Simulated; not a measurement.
How long does CCSD(T) take for CH5BO?

CH5BO has 8 atoms, and is taken here as neutral and with spin multiplicity 1. A run at the CCSD(T)/def2-TZVPP level (163 basis functions) needed 9.5 s, on 2 threads of an Intel Xeon 6975P-C (Granite Rapids). Every run below took under ten seconds.

Neighbour distances include: C–O 1.59 Å, B–C 1.42 Å, O–H 0.97 to 0.98 Å, C–H 1.08 Å. Single points, run with an electronic-structure code. Settings: def2-TZVPP (163 functions). Each one ran with 2 threads of an Intel Xeon 6975P-C (Granite Rapids).

Method     Energy (hartree)  Correlation energy (hartree)  HOMO–LUMO gap (eV)  Wall time  Notes
PBE-D4     −140.95473        –                             –                   0.80 s
r²SCAN-D4  −141.05025        –                             –                   1.3 s
B3LYP-D4   −141.15068        –                             –                   0.95 s
PBE0-D4    −140.96502        –                             5.50                0.90 s
ωB97M-V    −141.06690        –                             –                   2.7 s
CCSD(T)    −140.84432        −0.58227                      –                   9.5 s      3 frozen orbitals

On like hardware and at like settings, ωB97M-V took about 2.0 times as long as r²SCAN-D4, and CCSD(T) about 7.3 times. No ratio to r²SCAN-D4 is drawn for B3LYP-D4 or PBE0-D4, because of a very short run.

The CCSD(T) run was launched with:
    dft run in.yaml --threads 2 --pin off --events-out ev --progress --plain --max-ram 4352MiB

Times are wall-clock times, each measured once on a shared host, where other jobs can slow it. The times of the program are those of a development build of December 2026. Unless noted, its times include a search for a lower state from other starts. The results hold for the settings shown, and need not be converged.
